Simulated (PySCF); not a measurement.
B2H2Br4 at 2 levels of theory: results, times and hardware

B2H2Br4 has 8 atoms, and is taken here as neutral and with spin multiplicity 1. An NMR calculation at the B3LYP/pcSseg-1 level (208 basis functions) finished in 35 s in PySCF, on 1 thread of an Arm Neoverse V1. Every run below took under a minute.

Neighbour distances: B–Br 1.92 Å, B–B 1.81 Å, B–H 1.34 to 1.35 Å. NMR calculations, run with PySCF 2.14.0 (with in-house routines). Settings: pcSseg-1 (208 functions); density fitting. Each run used 1 thread of an Arm Neoverse V1.

Method  Mean H shielding (ppm)  HOMO–LUMO gap (eV)  Wall time  Notes
B3LYP   25.61                   5.99                35 s
PBE0    25.62                   6.40                47 s       also field gradients and fields on a grid

No ratio is drawn from the two times, since the runs differ in settings.

Each time is the wall time of a single run on a shared host, where other jobs can slow it. The results hold for the settings shown, and need not be converged.
